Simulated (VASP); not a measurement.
# RuCu3: results and run times by method

The system is a crystal of composition RuCu3. A run at the r²SCAN level (8 atoms, 9×9×9 k mesh) finished in 32 min in VASP, with 1 MPI rank on an AMD EPYC (Zen 5).

Starting cell: 8 atoms, space group P4_2/nmc, edges of 5.077, 5.077 and 4.166 Å, angles of 90°, 13.42 Å³ per atom. Relaxation of cell and atoms, run with VASP 6.6.1. Settings: plane waves to 600 eV with PAW (Cu, Ru_pv); a 4×4×4 k mesh; no spin polarisation. PBE took 67 min with 1 MPI rank on an Intel Xeon. Result: relaxed volume 12.69 Å³/atom, no gap.

Another cell: 8 atoms, space group I4/mmm, edges of 3.697, 3.697 and 8.062 Å, angles of 76.7°, 76.7° and 90°, 13.03 Å³ per atom. Single point with forces and stress, run with VASP 6.6.1. Settings: plane waves to 660 eV with PAW (Cu, Ru_pv); a 9×9×9 k mesh; no spin polarisation. r²SCAN took 32 min with 1 MPI rank on an AMD EPYC (Zen 5). Result: no gap, pressure −10.3 GPa, largest force 0.991 eV/Å.

The forces show that the atoms are well away from equilibrium. The time of r²SCAN includes a first step with PBE, which took 8.7 min.

Each step of the r²SCAN run was launched with `mpirun -np 1 vasp_std > vasp.out`.

Times are wall-clock times, each measured once on a host shared with other jobs, which makes it rough. The results hold for the settings shown, and need not be converged.
